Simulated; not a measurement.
The cost of calculations on Si52O

The system is a supercell of composition Si52O with a charge of +1 per cell. A run at the HSE06 level (53 atoms, 1×1×1 shifted k mesh) finished in 92 s, on 8 threads of an Intel Xeon 6975P-C (Granite Rapids), building on an earlier run. Every run below took under five minutes.

Cell: 53 atoms, edges of 11.603 Å, angles of 60°, 20.84 Å³ per atom. Single points with forces, run with an electronic-structure code. Settings: spin-polarised; total moment held. Each run used 8 threads of an Intel Xeon 6975P-C (Granite Rapids).

Method  Basis                         k mesh         Gap (eV)  Largest force (eV/Å)  Net moment (μB)  Wall time  Notes
r²SCAN  PAW (an earlier set), 500 eV  2×2×2 shifted  0.12      0.295                 1.00             60 s
HSE06   PAW (an earlier set), 420 eV  1×1×1 shifted  0.76      0.522                 1.00             92 s       started from an earlier run; also populations, field gradients and analysis of states

No ratio is drawn from the two times, since the runs differ in settings. At one k point in this cell, the results of HSE06 may be off.

The HSE06 run was launched with:
    dft run input.yaml --threads 8 --pin off --max-ram 18841MiB --backend cpu --events-out ev --progress --plain --runs-dir out

Each time is the wall time of a single run on a host shared with other jobs, which makes it rough. The program was a development build of December 2026, and later builds may differ in speed. With spin, its times can include a search for a lower state. Gaps lie between the cell's highest filled and lowest empty level on the k mesh. Results belong to these settings; their convergence is not shown here.
